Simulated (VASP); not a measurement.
How long does r²SCAN take for K2CuBr2F2?

The system is a crystal of composition K2CuBr2F2. A run at the r²SCAN level (7 atoms, 5×5×4 k mesh) took 5.9 min in VASP, with 1 MPI rank on an Intel Xeon Platinum 8559C (Emerald Rapids). Every run below took under ten minutes.

Cell: 7 atoms, space group P4/mmm, edges of 5.029, 5.029 and 6.635 Å, angles of 90°, 23.97 Å³ per atom. Single points with forces and stress, computed with VASP 6.6.1. Settings: plane waves to 520 eV with PAW (Br, Cu, F, K_sv); a 5×5×4 k mesh; no spin polarisation.

Method  Gap (eV)  Pressure (GPa)  Wall time  Hardware                                                Notes
PBE     none      1.0             4.2 min    1 MPI rank, AMD EPYC 7R43 (Zen 3)                       also fields on a grid
PBEsol  none      −1.1            3.4 min    1 MPI rank, Intel Xeon Platinum 8375C (Ice Lake)
r²SCAN  none      −0.5            5.9 min    1 MPI rank, Intel Xeon Platinum 8559C (Emerald Rapids)

No ratio to PBE is drawn for r²SCAN, since the runs differ in hardware and settings. The time of r²SCAN includes a first step with PBE, which took 1.9 min.

Each step of the r²SCAN run was launched with:
    mpirun -np 1 vasp_std > vasp.out

Each time is the wall time of a single run on a shared host, where other jobs can slow it. The results hold for the settings shown, and need not be converged.
